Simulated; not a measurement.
# B2H4SO2: results and run times by method

B2H4SO2 (SMILES OB(O)BS) has 9 atoms, and is taken here as neutral and with spin multiplicity 3, which need not be its ground state. A run at the LC-ωPBE/x2c-TZVPPall level (222 basis functions) took 4.6 s, on 2 threads of an Arm Neoverse V2.

Neighbour distances include: B–S 1.76 Å, B–O 1.36 to 1.37 Å, B–B 1.71 Å, S–H 1.35 Å. Single point, computed with an electronic-structure code. Settings: def2-TZVP (185 functions); unrestricted. B97M-V took 52 s on 2 threads of an Arm Neoverse V2. Result: energy −600.69429 hartree.

Another geometry was used too. Neighbour distances include: B–S 1.65 Å, B–O 1.28 to 1.70 Å, B–B 1.75 Å, S–H 1.66 Å. The geometry need not be a minimum. Single point, computed with an electronic-structure code. Settings: x2c-TZVPPall (222 functions); unrestricted; no search from other starts. LC-ωPBE took 4.6 s on 2 threads of an Arm Neoverse V2. Result: energy −601.64415 hartree.

The LC-ωPBE/x2c-TZVPPall run was launched with `dft run in.yaml --threads 2 --pin off --events-out ev --progress --plain --max-ram 4352MiB`.

Each time is the wall time of a single run on a shared host, where other jobs can slow it. The times of the program are those of a development build of December 2026. Unless noted, its times include a search for a lower state from other starts. The results hold for the settings shown, and need not be converged.
